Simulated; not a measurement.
The cost of calculations on C3H5NSi

C3H5NSi (SMILES [SiH3]C=C1C=N1) has 10 atoms, and is taken here as neutral and with spin multiplicity 1. A run at the CCSD(T)/def2-TZVPP level (236 basis functions) needed 10 min, on 2 threads of an Arm Neoverse V1.

Neighbour distances include: Si–C 1.84 Å, C–N 1.28 to 1.44 Å, C–C 1.32 to 1.39 Å, Si–H 1.49 Å. Single points, run with an electronic-structure code. Each one ran with 2 threads of an Arm Neoverse V1.

Method      Basis                       Energy (hartree)  Correlation energy (hartree)  HOMO–LUMO gap (eV)  Dipole (D)  Wall time  Notes
BLYP-D4     def2-TZVPP (236 functions)  −461.48020        –                             3.25                –           3.3 s
revPBE-D4   def2-TZVPP (236 functions)  −461.44893        –                             3.31                –           3.0 s
B97M-V      def2-TZVPP (236 functions)  −461.45249        –                             3.80                –           14 s
r²SCAN-D4   def2-TZVPP (236 functions)  −461.40136        –                             3.66                1.98        7.5 s      also forces
HSE06-D4    def2-TZVPP (236 functions)  −461.18807        –                             4.73                –           4.7 s
PBE0-D4     def2-TZVPP (236 functions)  −461.20469        –                             5.52                –           4.3 s
r²SCAN0-D4  def2-TZVPP (236 functions)  −461.37426        –                             5.75                –           8.0 s
B2PLYP      def2-TZVPP (236 functions)  −461.25936        –                             –                   –           8.5 s      9 frozen orbitals
MP2         def2-QZVPP (448 functions)  −460.70708        −0.83126                      –                   –           32 s       9 frozen orbitals
RPA@PBE     def2-TZVPP (236 functions)  −461.09370        −1.28920                      –                   –           8.0 s      9 frozen orbitals
CCSD(T)     def2-TZVPP (236 functions)  −460.71350        −0.85401                      –                   –           10 min     9 frozen orbitals

At the same numerical settings on the same kind of machine, B2PLYP/def2-TZVPP took about 2.6 times as long as BLYP-D4/def2-TZVPP, RPA@PBE/def2-TZVPP about 2.5 times and CCSD(T)/def2-TZVPP about 180 times. No ratio to BLYP-D4/def2-TZVPP is drawn for r²SCAN-D4/def2-TZVPP or MP2/def2-QZVPP, since the runs differ in settings.

The CCSD(T)/def2-TZVPP run was launched with:
    dft run in.yaml --threads 2 --pin off --events-out ev --progress --plain --max-ram 4352MiB

Times are wall-clock times, each measured once on a host shared with other jobs, which makes it rough. The program was a development build of December 2026, and later builds may differ in speed. Unless noted, its times include a search for a lower state from other starts. Results belong to these settings; their convergence is not shown here.
